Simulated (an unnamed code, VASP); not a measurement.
# How long does r²SCAN take for Ag2CdSnSe4?

The system is a crystal of composition Ag2CdSnSe4. A relaxation of cell and atoms at the r²SCAN+rVV10 level (8 atoms, 6×6×6 k mesh) needed 6.9 min in the unnamed code, on 4 threads of an Arm Neoverse N1.

Starting cell: 8 atoms, space group I-4, edges of 7.335 Å, angles of 131.4°, 131.4° and 71.2°, 27.20 Å³ per atom. Relaxation of cell and atoms, run with the unnamed code. Further output: fields on a grid. Settings: plane waves to 500 eV with PAW; a 6×6×6 k mesh; no spin polarisation. r²SCAN+rVV10 took 6.9 min on 4 threads of an Arm Neoverse N1. Result: relaxed volume 27.58 Å³/atom, gap 0.31 eV.

The cell is the same as at the start above. Single point with forces and stress, run with VASP 6.6.1. Settings: plane waves to 500 eV with PAW (Ag, Cd, Se, Sn_d); a 6×6×6 k mesh; no spin polarisation; PBEsol. Result: gap 0.09 eV, pressure 0.1 GPa, largest force 0.027 eV/Å.

The r²SCAN+rVV10 run was launched with `dft run input.yaml --threads 4 --pin off --max-ram 4608MiB --backend cpu --events-out ev --progress --plain --runs-dir out`.

Each time is the wall time of a single run on a shared host, where other jobs can slow it. The unnamed code was a development build of December 2026, and later builds may differ in speed. Gaps are read on the k mesh, which can miss the band edges. The results hold for the settings shown, and need not be converged.
